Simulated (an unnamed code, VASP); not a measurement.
# Al7Si9C9N7 at 2 levels of theory: results, times and hardware

The system is an interface cell of composition Al7Si9C9N7. A run at the HSE06 level (32 atoms, 4×3×1 k mesh) finished in 81 s in the unnamed code, on 7 threads of an Arm Neoverse V2.

Cell: 32 atoms, edges of 3.081, 4.357 and 24.715 Å, angles of 90°. Single point with forces, populations and analysis of states, computed with the unnamed code. Settings: plane waves to 420 eV with PAW; a 4×3×1 k mesh; no spin polarisation. HSE06 took 81 s on 7 threads of an Arm Neoverse V2. Result: gap 2.28 eV, largest force 0.055 eV/Å.

The cell is the same as above. Single point with forces and stress, run with VASP 6.6.1. Settings: plane waves to 520 eV with PAW (Al, C, N, Si); a 6×4×1 k mesh; no spin polarisation. PBEsol result: gap 1.26 eV, largest force 0.017 eV/Å.

Each time is the wall time of a single run on a host shared with other jobs, which makes it rough. The unnamed code was a development build of December 2026, and later builds may differ in speed. Gaps lie between the cell's highest filled and lowest empty level on the k mesh. The results hold for the settings shown, and need not be converged.
